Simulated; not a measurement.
# The cost of calculations on AuAg2

AuAg2 has 3 atoms, and is taken here with a charge of −1 and with spin multiplicity 1. A run at the PBE0-D4/def2-TZVPD level (123 basis functions) finished in 3.1 s, on 4 threads of an Arm Neoverse V1. Every run below took under ten seconds.

Neighbour distances: Au–Ag 2.69 Å, Ag–Ag 2.60 Å. Single points, run with an electronic-structure code. Settings: def2-TZVPD (123 functions); core potential. Hardware for each run: 4 threads of an Arm Neoverse V1.

| Method | Energy (hartree) | HOMO–LUMO gap (eV) | Wall time | Notes |
| --- | --- | --- | --- | --- |
| PBE-D4 | −429.89099 | 0.15 | 1.2 s | no search from other starts; started from an earlier run |
| r²SCAN-D4 | −429.96983 | 0.33 | 3.2 s | no search from other starts; started from an earlier run |
| PBE0-D4 | −429.78873 | 1.17 | 3.1 s |  |

No ratio to PBE-D4 is drawn for r²SCAN-D4 or PBE0-D4, because of different settings or a start from an earlier run. The highest filled level lies above zero in at least one run, where the extra charge is then held only by the finite basis.

The PBE0-D4 run was launched with `dft run in.yaml --threads 4 --pin off --events-out ev --progress --plain --max-ram 3916MiB`.

Each time is the wall time of a single run on a host shared with other jobs, which makes it rough. The times of the program are those of a development build of December 2026. Unless noted, its times include a search for a lower state from other starts. The results hold for the settings shown, and need not be converged.
